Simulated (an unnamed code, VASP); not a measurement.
# What r²SCAN cost for Rh2O3

The system is a crystal of composition Rh2O3. A relaxation of cell and atoms at the r²SCAN+rVV10 level (10 atoms, 6×6×6 k mesh) took 83 s in the unnamed code, on 4 threads of an Arm Neoverse V2.

Starting cell: 10 atoms, space group C2/c, edges of 5.040, 5.040 and 5.259 Å, angles of 100.8°, 100.8° and 116.2°, 11.21 Å³ per atom. Relaxation of cell and atoms, run with the unnamed code. Further output: fields on a grid. Settings: plane waves to 500 eV with PAW; a 6×6×6 k mesh; no spin polarisation. r²SCAN+rVV10 took 83 s on 4 threads of an Arm Neoverse V2. Result: relaxed volume 11.20 Å³/atom, no gap.

The cell is the same as at the start above. Single point with forces and stress, run with VASP 6.6.1. Settings: plane waves to 600 eV with PAW (O, Rh_pv); a 6×6×4 k mesh; no spin polarisation; PBEsol. Result: no gap, pressure −0.1 GPa, largest force 0.045 eV/Å.

The r²SCAN+rVV10 run was launched with `dft run input.yaml --threads 4 --pin off --max-ram 4608MiB --backend cpu --events-out ev --progress --plain --runs-dir out`.

Each time is the wall time of a single run on a shared host, where other jobs can slow it. The times of the unnamed code are those of a development build of December 2026. The results hold for the settings shown, and need not be converged.
